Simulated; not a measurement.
# GeSiH6SO: results and run times by method

GeSiH6SO (SMILES S[SiH2][O][GeH3]) has 10 atoms, and is taken here as neutral and with spin multiplicity 3, which need not be its ground state. A run at the BHLYP-D4/def2-TZVPD level (237 basis functions) finished in 16 s, on 4 threads of an Intel Xeon 6975P-C (Granite Rapids). Every run below took under a minute.

Neighbour distances include: Ge–O 1.78 Å, Si–S 2.14 Å, Si–O 1.63 Å, Ge–H 1.53 to 1.54 Å. Single points with forces, run with an electronic-structure code. Each one ran with 4 threads of an Intel Xeon 6975P-C (Granite Rapids).
- SVWN5 (def2-mTZVPP, 144 functions; unrestricted): 6.0 s; energy −2837.18112 hartree, dipole 2.26 D
- BHLYP-D4 (def2-TZVPD, 237 functions; restricted open-shell): 16 s; energy −2843.40731 hartree, dipole 2.21 D

No ratio is drawn from the two times, since the runs differ in settings.

The BHLYP-D4/def2-TZVPD run was launched with `dft run in.yaml --threads 4 --pin off --events-out ev --progress --plain --max-ram 10444MiB`.

Times are wall-clock times, each measured once on a host shared with other jobs, which makes it rough. The times of the program are those of a development build of December 2026. Unless noted, its times include a search for a lower state from other starts. Results belong to these settings; their convergence is not shown here.
